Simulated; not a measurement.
# The cost of calculations on Y2C

The system is a crystal of composition Y2C. A relaxation of cell and atoms at the r²SCAN level (6 atoms, 4×4×4 k mesh) took 2.0 min, on 1 thread of a virtual AMD Turin (Zen 5).

Starting cell: 6 atoms, space group Pnnm, edges of 5.227, 6.380 and 3.983 Å, angles of 90°, 22.14 Å³ per atom. Relaxations of cell and atoms, run with an electronic-structure code. Settings: a 4×4×4 k mesh; no spin polarisation.

| Method | Basis | Relaxed volume (Å³/atom) | Gap (eV) | Wall time | Hardware |
| --- | --- | --- | --- | --- | --- |
| PBE | PAW, 420 eV | 21.91 | none | 47 s | 1 thread, Intel Xeon 6975P-C (Granite Rapids) |
| r²SCAN | PAW, 500 eV | 22.04 | none | 2.0 min | 1 thread, virtual AMD Turin (Zen 5) |

No cost ratio is given, since the runs differ in hardware and settings.

The r²SCAN run was launched with `dft run input.yaml --threads 1 --pin off --max-ram 3072MiB --backend cpu --events-out ev --progress --plain --runs-dir out`.

Times are wall-clock times, each measured once on a shared host, where other jobs can slow it. The times of the program are those of a development build of December 2026. The results hold for the settings shown, and need not be converged.
